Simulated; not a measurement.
# What r²SCAN50 and B2GP-PLYP cost for Si2H4IF

Si2H4IF has 8 atoms, and is taken here with a charge of +1 and with spin multiplicity 2. A run at the B2GP-PLYP/def2-TZVPD level (221 basis functions) finished in 48 s, on 4 threads of an Arm Neoverse V1.

Neighbour distances: Si–I 2.44 Å, Si–Si 2.34 Å, Si–F 1.60 Å, Si–H 1.48 to 1.49 Å. Single point with forces, run with an electronic-structure code. Settings: def2-TZVPD (221 functions); unrestricted; scalar-relativistic; core potential. B2GP-PLYP (15 frozen orbitals) took 48 s on 4 threads of an Arm Neoverse V1. Result: energy −979.30423 hartree.

Another geometry was used too. Neighbour distances: Si–I 2.54 Å, Si–Si 2.17 Å, Si–F 1.58 Å, Si–H 1.33 to 1.55 Å. The geometry need not be a minimum. Single point with forces, computed with an electronic-structure code. Settings: def2-TZVPP (221 functions); unrestricted; core potential. r²SCAN50-D3(BJ) took 30 s on 4 threads of an Arm Neoverse V1. Result: energy −978.65597 hartree.

The B2GP-PLYP/def2-TZVPD run was launched with `dft run in.yaml --threads 4 --pin off --events-out ev --progress --plain --max-ram 10444MiB`.

Times are wall-clock times, each measured once on a host shared with other jobs, which makes it rough. The program was a development build of December 2026, and later builds may differ in speed. Unless noted, its times include a search for a lower state from other starts. The results hold for the settings shown, and need not be converged.
